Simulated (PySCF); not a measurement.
# C5H4BrNO: results and run times by method

C5H4BrNO (SMILES O=[n+]1cc[c]c[cH-]1.[Br-]) has 12 atoms, and is taken here with a charge of −1 and with spin multiplicity 2. A run at the B3LYP-D3(BJ)/cc-pVDZ level (145 basis functions) finished in 11 s in PySCF, on 1 thread of an AMD EPYC 9R14 (Zen 4). Every run below took under a minute.

Neighbour distances: N–O 1.28 Å, C–N 1.36 Å, C–C 1.39 Å, C–H 1.09 Å. No bond of normal length joins C5H4NO and Br, which come within 2.57 Å. Single points, computed with PySCF 2.14.0 (with in-house routines). Settings: unrestricted; density fitting. Each run used 1 thread of an AMD EPYC 9R14 (Zen 4).

| Method | Basis | Energy (hartree) | Wall time | Notes |
| --- | --- | --- | --- | --- |
| B3LYP-D3(BJ) | cc-pVDZ (145 functions) | −2897.14222 | 11 s | continuum solvent, acetonitrile |
| ωB97X-D3(BJ) | ma-def2-TZVP (321 functions) | −2897.16743 | 49 s |  |

No cost ratio is given, since the runs differ in settings.

Times are wall-clock times, each measured once on a shared host, where other jobs can slow it. The results hold for the settings shown, and need not be converged.
